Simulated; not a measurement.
# The cost of calculations on AlBSiH2

AlBSiH2 (SMILES B=[Si-][AlH+]) has 5 atoms, and is taken here as neutral and with spin multiplicity 1. A run at the r²SCAN-D4/def2-SVP level (60 basis functions) finished in 1.6 s, on 1 thread of an Arm Neoverse V1. Every run below took under ten seconds.

Neighbour distances: Al–Si 2.44 Å, B–Si 1.82 Å, Al–H 1.68 Å, B–H 1.16 Å. Single points, run with an electronic-structure code. Hardware for each run: 1 thread of an Arm Neoverse V1.

| Method | Basis | Energy (hartree) | Wall time | Notes |
| --- | --- | --- | --- | --- |
| r²SCAN-D4 | def2-SVP (60 functions) | −557.51968 | 1.6 s | no search from other starts |
| HF | STO-3G (25 functions) | −549.82515 | 0.18 s |  |

No cost ratio is given, since the runs differ in settings.

The r²SCAN-D4/def2-SVP run was launched with `dft run input.yaml --threads 1 --pin off --max-ram 2610MiB --events-out events.jsonl --progress --plain --runs-dir runs`.

Each time is the wall time of a single run on a host shared with other jobs, which makes it rough. The times of the program are those of a development build of December 2026. Unless noted, its times include a search for a lower state from other starts. The results hold for the settings shown, and need not be converged.
